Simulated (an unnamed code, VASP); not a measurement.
# H: results and run times by method

The system is H in a periodic box. A run at the HSE06-D3(BJ) level (1 atom, 1×1×1 k mesh) needed 3.0 s in the unnamed code, on one NVIDIA H100 GPU and 2 threads of an AMD EPYC 7R13 (Zen 3).

Cell: 1 atom, edges of 10.500, 11.000 and 11.500 Å, angles of 90°. Single points, run with the unnamed code. Settings: a 1×1×1 k mesh; spin-polarised. Each run used one NVIDIA H100 GPU and 2 threads of an AMD EPYC 7R13 (Zen 3).

| Method | Basis | Net moment (μB) | Wall time | Notes |
| --- | --- | --- | --- | --- |
| PBE | PAW, 420 eV | 1.00 | 1.4 s | also forces |
| RPBE | PAW, 420 eV | 1.00 | 1.9 s | also forces |
| r²SCAN | PAW, 500 eV | 1.00 | 3.3 s | also forces |
| HSE06-D3(BJ) | PAW, 420 eV | 1.00 | 3.0 s |  |

No ratio to PBE is drawn for r²SCAN or HSE06-D3(BJ), since the runs differ in settings.

Another structure of this composition: 1 atom, edges of 10.000 Å, angles of 90°. Single points with populations and field gradients, computed with VASP 6.6.1. Settings: a 1×1×1 k mesh; spin-polarised; total moment held. Each run used 1 MPI rank on an Intel Xeon.

| Method | Basis | Net moment (μB) |
| --- | --- | --- |
| PBE | PAW (H), 400 eV | 1.00 |
| r²SCAN | PAW (H), 440 eV | 1.00 |
| PBE0 | PAW (H), 400 eV | 1.00 |

Each step of the PBE0 run was launched with `mpirun -np 1 vasp_std > vasp.out`.

Times are wall-clock times, each measured once on a host shared with other jobs, which makes it rough. Other jobs may have used the GPU too. The times of the unnamed code are those of a development build of December 2026. The results hold for the settings shown, and need not be converged.
